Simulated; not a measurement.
C3H3BrF2: results and run times by method

C3H3BrF2 (SMILES CC(Br)=C(F)F) has 9 atoms, and is taken here as neutral and with spin multiplicity 1. A run at the r²SCAN-D4/def2-SVP level (117 basis functions) needed 1.9 s, on 2 threads of an Intel Xeon. Every run below took under ten seconds.

Neighbour distances: C–Br 1.90 Å, C–F 1.32 to 1.33 Å, C–C 1.32 to 1.49 Å, C–H 1.09 Å. Single points, run with an electronic-structure code. Each run used 2 threads of an Intel Xeon.

Method     Basis                     Energy (hartree)  Wall time  Notes
r²SCAN-D4  def2-SVP (117 functions)  −2889.22418       1.9 s      no search from other starts
HF         STO-3G (46 functions)     −2854.67601       0.37 s

No cost ratio is given, since the runs differ in settings.

The r²SCAN-D4/def2-SVP run was launched with:
    dft run input.yaml --threads 2 --pin off --max-ram 4350MiB --events-out events.jsonl --progress --plain --runs-dir runs

Times are wall-clock times, each measured once on a host shared with other jobs, which makes it rough. The program was a development build of December 2026, and later builds may differ in speed. Unless noted, its times include a search for a lower state from other starts. The results hold for the settings shown, and need not be converged.
